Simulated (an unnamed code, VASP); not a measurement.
# MgHfO3 at 5 levels of theory: results, times and hardware

The system is a crystal of composition MgHfO3. A run at the HSE06 level (5 atoms, 4×4×4 k mesh) needed 29 s in the unnamed code, on one NVIDIA H100 GPU and 2 threads of an AMD EPYC 7R13 (Zen 3).

Cell: 5 atoms, space group Pm-3m, edges of 4.053 Å, angles of 90°, 13.32 Å³ per atom. Single points with forces and stress, run with the unnamed code. Settings: no spin polarisation.
- PBE (plane waves to 420 eV with PAW; 6×6×6 mesh; also bands on a path and fields on a grid): 2.0 s on 2 threads of an AMD EPYC 7R13 (Zen 3); gap 0.83 eV, pressure 3.9 GPa
- r²SCAN (plane waves to 500 eV with PAW; 4×4×4 mesh): 1.2 s on 4 threads of an Arm Neoverse V2; gap 1.54 eV, pressure 0.0 GPa
- HSE06 (plane waves to 420 eV with PAW; 4×4×4 mesh; also bands on a path): 29 s on one NVIDIA H100 GPU and 2 threads of an AMD EPYC 7R13 (Zen 3); gap 2.11 eV, pressure −0.2 GPa
- PBE0 (plane waves to 420 eV with PAW; 4×4×4 mesh; also bands on a path): 16 s on one NVIDIA H100 GPU and 2 threads of an AMD EPYC 7R13 (Zen 3); gap 2.83 eV, pressure −0.2 GPa

No ratio to PBE is drawn for r²SCAN, HSE06 or PBE0, since the runs differ in hardware and settings.

Starting cell: 5 atoms, space group Pm-3m, edges of 4.084 Å, angles of 90°, 13.62 Å³ per atom. Relaxations of cell and atoms, run with VASP 6.6.1. Settings: plane waves to 600 eV with PAW (Hf_pv, Mg, O); a 6×6×6 k mesh; no spin polarisation. Each one ran with 1 MPI rank on an Intel Xeon 6975P-C (Granite Rapids).
- PBEsol: relaxed volume 13.13 Å³/atom, gap 0.83 eV
- r²SCAN: relaxed volume 13.15 Å³/atom, gap 1.53 eV

From PBEsol to r²SCAN the gap goes from 0.83 to 1.53 eV.

Each step of the r²SCAN (VASP) run was launched with `mpirun -np 1 vasp_std > vasp.out`.

Times are wall-clock times, each measured once on a host shared with other jobs, which makes it rough. Other jobs may have used the GPU too. The unnamed code was a development build of December 2026, and later builds may differ in speed. Gaps are read on the k mesh, which can miss the band edges. The results hold for the settings shown, and need not be converged.
